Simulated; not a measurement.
# KNHO3Br: results and run times by method

KNHO3Br has 7 atoms, and is taken here as neutral and with spin multiplicity 1. A run at the CCSD(T)/6-31G* level (132 basis functions) finished in 2.6 min, on 1 thread of an Intel Xeon at 2.5 GHz (Skylake/Cascade Lake).

Neighbour distances include: K–Br 2.90 Å, K–O 2.60 Å, N–O 1.18 to 1.37 Å, K–H 2.72 Å. Single points, run with an electronic-structure code. Settings: 6-31G* (132 functions). Hardware for each run: 1 thread of an Intel Xeon at 2.5 GHz (Skylake/Cascade Lake).
- PBEsol-D4: 9.0 s; energy −3450.48902 hartree
- HF: 12 s; energy −3450.77875 hartree
- HSE06-D3(BJ): 18 s; energy −3453.97138 hartree
- ωB97M-V: 54 s; energy −3454.49449 hartree
- ωB97X-V: 46 s; energy −3454.32786 hartree
- CCSD(T) (18 frozen orbitals): 2.6 min; energy −3451.93348 hartree, correlation energy −1.15472 hartree

At the same numerical settings on the same kind of machine, ωB97M-V took about 6.0 times as long as PBEsol-D4. No ratio to PBEsol-D4 is drawn for CCSD(T), since the runs differ in settings.

The CCSD(T) run was launched with `dft run input.yaml --threads 1 --pin off --max-ram 2610MiB --events-out events.jsonl --progress --plain --runs-dir runs`.

Each time is the wall time of a single run on a shared host, where other jobs can slow it. The program was a development build of December 2026, and later builds may differ in speed. Unless noted, its times include a search for a lower state from other starts. The results hold for the settings shown, and need not be converged.
